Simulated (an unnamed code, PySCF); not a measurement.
The cost of calculations on C6H10

C6H10 (SMILES CC#CCCC) has 16 atoms, and is taken here as neutral and with spin multiplicity 3, which need not be its ground state.

Neighbour distances: C–C 1.20 to 1.53 Å, C–H 1.09 Å. Single points, computed with PySCF 2.14.0. Settings: unrestricted. Hardware for each run: 1 thread of an Arm Neoverse V1.

Method  Basis                   Energy (hartree)  Dipole (D)  Wall time
HF      3-21G (74 functions)    −231.46099        0.35        2.7 s
B3LYP   6-31G* (104 functions)  −234.36516        0.65        2.5 min

No ratio is drawn from the two times, since the runs differ in settings.

Another geometry was used too. Neighbour distances: C–C 1.20 to 1.53 Å, C–H 1.09 to 1.10 Å. Single point with forces, computed with the unnamed code. Settings: ANO-RCC-VTZP (320 functions); unrestricted; B2PLYP (6 frozen orbitals). Result: energy −234.34863 hartree.

The B2PLYP/ANO-RCC-VTZP run was launched with:
    dft run in.yaml --threads 2 --pin off --events-out ev --progress --plain --max-ram 32768MiB --backend cuda --devices 0, --max-vram 18GiB

Times are wall-clock times, each measured once on a host shared with other jobs, which makes it rough. The results hold for the settings shown, and need not be converged.
